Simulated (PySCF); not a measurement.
# Timings for C4H6BNO2: ωB97X-D and PBE0

C4H6BNO2 (SMILES CN=CC#CB(O)O) has 14 atoms, and is taken here as neutral and with spin multiplicity 1. An NMR calculation at the PBE0/pcSseg-1 level (166 basis functions) took 13 s in PySCF, on 1 thread of an Arm Neoverse V2. Every run below took under a minute.

Neighbour distances include: C–N 1.27 to 1.43 Å, B–O 1.36 Å, C–C 1.22 to 1.44 Å, B–C 1.54 Å. NMR calculations, run with PySCF 2.14.0 (with in-house routines). Settings: pcSseg-1 (166 functions); density fitting. Hardware for each run: 1 thread of an Arm Neoverse V2.

| Method | Mean C shielding (ppm) | Mean H shielding (ppm) | HOMO–LUMO gap (eV) | Wall time | Notes |
| --- | --- | --- | --- | --- | --- |
| PBE0 | 85.4 | 26.48 | 6.09 | 13 s | continuum solvent, methanol |
| ωB97X-D | 86.6 | 27.24 | 9.64 | 17 s |  |

No ratio is drawn from the two times, since the runs differ in settings.

Times are wall-clock times, each measured once on a shared host, where other jobs can slow it. The results hold for the settings shown, and need not be converged.
